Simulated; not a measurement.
# What PBEsol and r²SCAN cost for FeTl2

The system is a crystal of composition FeTl2. A relaxation of cell and atoms at the r²SCAN level (3 atoms, 8×8×8 k mesh) took 4.5 min, on 1 thread of a virtual AMD Turin (Zen 5).

Starting cell: 3 atoms, space group I4/mmm, edges of 5.043 Å, angles of 141.8°, 141.8° and 55.2°, 16.26 Å³ per atom. Relaxation of cell and atoms, computed with an electronic-structure code. Further output: populations. Settings: plane waves to 500 eV with PAW; an 8×8×8 k mesh; spin-polarised. r²SCAN took 4.5 min on 1 thread of a virtual AMD Turin (Zen 5). Result: relaxed volume 22.96 Å³/atom, no gap, net moment 2.87 μB.

Starting cell: 3 atoms, space group I4/mmm, edges of 6.347 Å, angles of 150.3°, 150.3° and 42.6°, 20.91 Å³ per atom. Relaxation of cell and atoms, computed with an electronic-structure code. Further output: populations. Settings: plane waves to 420 eV with PAW; an 18×18×18 k mesh; spin-polarised. PBEsol took 12 min on 1 thread of an Intel Xeon Platinum 8375C (Ice Lake). Result: relaxed volume 21.11 Å³/atom, no gap, net moment 2.65 μB.

The r²SCAN run was launched with `dft run input.yaml --threads 1 --pin off --max-ram 2560MiB --backend cpu --events-out ev --progress --plain --runs-dir out`.

Each time is the wall time of a single run on a host shared with other jobs, which makes it rough. The program was a development build of December 2026, and later builds may differ in speed. With spin, its times can include a search for a lower state. Some runs may not have reached the lowest state. Results belong to these settings; their convergence is not shown here.
